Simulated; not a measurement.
# The cost of calculations on CuSi11O23

The system is a supercell of composition CuSi11O23 with a charge of −1 per cell. A run at the HSE06 level (35 atoms, 1×1×1 shifted k mesh) finished in 34 s, on 8 threads of an Arm Neoverse V2, building on an earlier run. Every run below took under a minute.

Cell: 35 atoms, edges of 7.454, 7.454 and 10.042 Å, angles of 70.3°, 70.3° and 71.4°, 13.75 Å³ per atom. Single points with forces, run with an electronic-structure code. Settings: a 1×1×1 shifted k mesh; no spin polarisation. Each run used 8 threads of an Arm Neoverse V2.

| Method | Basis | Gap (eV) | Largest force (eV/Å) | Wall time | Notes |
| --- | --- | --- | --- | --- | --- |
| LDA | PAW (an earlier set), 420 eV | 0.99 | 0.457 | 3.0 s |  |
| PBE | PAW (an earlier set), 550 eV | 1.03 | 0.027 | 4.2 s |  |
| r²SCAN | PAW (an earlier set), 500 eV | 1.33 | 0.417 | 6.4 s |  |
| HSE06 | PAW (an earlier set), 420 eV | 2.82 | 0.734 | 34 s | started from an earlier run; also populations and analysis of states |

No ratio to PBE is drawn for r²SCAN or HSE06, since the runs differ in settings. From LDA to HSE06 the gap goes from 0.99 to 2.82 eV.

The HSE06 run was launched with `dft run input.yaml --threads 8 --pin off --max-ram 19783MiB --backend cpu --events-out ev --progress --plain --runs-dir out`.

Times are wall-clock times, each measured once on a shared host, where other jobs can slow it. The times of the program are those of a development build of December 2026. Gaps lie between the cell's highest filled and lowest empty level on the k mesh. The 1×1×1 mesh is coarse, and a denser one would cost more. Results belong to these settings; their convergence is not shown here.
